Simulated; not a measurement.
# How long does PBE0 take for CH6N2Se?

CH6N2Se (SMILES NC(N)[SeH]) has 10 atoms, and is taken here as neutral and with spin multiplicity 3, which need not be its ground state. A run at the PBE0/def2-TZVPD level (222 basis functions) needed 29 s, on 2 threads of an Arm Neoverse V2.

Neighbour distances include: C–Se 2.14 Å, C–N 1.41 Å, Se–H 1.47 Å, N–H 1.02 Å. Single point, computed with an electronic-structure code. Settings: def2-TZVPD (222 functions); unrestricted. PBE0 took 29 s on 2 threads of an Arm Neoverse V2. Result: energy −2552.22300 hartree.

Another geometry was used too. Neighbour distances include: C–Se 2.33 Å, C–N 1.37 Å, Se–H 1.43 Å, N–H 1.01 Å. Single point, computed with an electronic-structure code. Settings: def2-SVP (104 functions); unrestricted; no search from other starts. r²SCAN-D4 took 5.4 s on 2 threads of an Arm Neoverse V2. Result: energy −2552.12760 hartree.

The PBE0/def2-TZVPD run was launched with `dft run input.yaml --threads 2 --pin off --max-ram 4350MiB --events-out events.jsonl --progress --plain --runs-dir runs`.

Times are wall-clock times, each measured once on a shared host, where other jobs can slow it. The times of the program are those of a development build of December 2026. Unless noted, its times include a search for a lower state from other starts. Results belong to these settings; their convergence is not shown here.
